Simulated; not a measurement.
Timings for CH10BNOSi2: r²SCAN, CCSD(T) and more

CH10BNOSi2 (SMILES BN([SiH3])[SiH2]OC) has 16 atoms, and is taken here as neutral and with spin multiplicity 1. A run at the CCSD(T)/def2-SVP level (142 basis functions) took 12 s, on 2 threads of an Intel Xeon 6975P-C (Granite Rapids).

Neighbour distances include: Si–O 1.66 Å, Si–N 1.76 to 1.78 Å, C–O 1.41 Å, B–N 1.41 Å. Single points, run with an electronic-structure code. Each one ran with 2 threads of an Intel Xeon 6975P-C (Granite Rapids).

Method   Basis                       Energy (hartree)  Correlation energy (hartree)  HOMO–LUMO gap (eV)  Dipole (D)  Wall time  Notes
PBE0     def2-SVPD (211 functions)   −777.22321        –                             7.63                2.07        5.4 s      also forces
MP2      def2-TZVPP (348 functions)  −776.74049        −0.97113                      –                   –           8.4 s      14 frozen orbitals
CCSD(T)  def2-SVP (142 functions)    −776.20196        −0.87522                      –                   –           12 s       14 frozen orbitals

No ratio to PBE0/def2-SVPD is drawn for MP2/def2-TZVPP or CCSD(T)/def2-SVP, since the runs differ in settings.

Another geometry was used too. Neighbour distances include: Si–O 1.61 Å, Si–N 1.75 to 1.76 Å, C–O 1.39 Å, B–N 1.41 Å. Single point, run with an electronic-structure code. Settings: def2-SVP (142 functions); no search from other starts. r²SCAN-D4 took 1.5 s on 2 threads of an Intel Xeon 6975P-C (Granite Rapids). Result: energy −777.51172 hartree, HOMO–LUMO gap 6.19 eV.

The CCSD(T)/def2-SVP run was launched with:
    dft run input.yaml --threads 2 --pin off --max-ram 5220MiB --events-out events.jsonl --progress --plain --runs-dir runs

Each time is the wall time of a single run on a shared host, where other jobs can slow it. The program was a development build of December 2026, and later builds may differ in speed. Unless noted, its times include a search for a lower state from other starts. The results hold for the settings shown, and need not be converged.
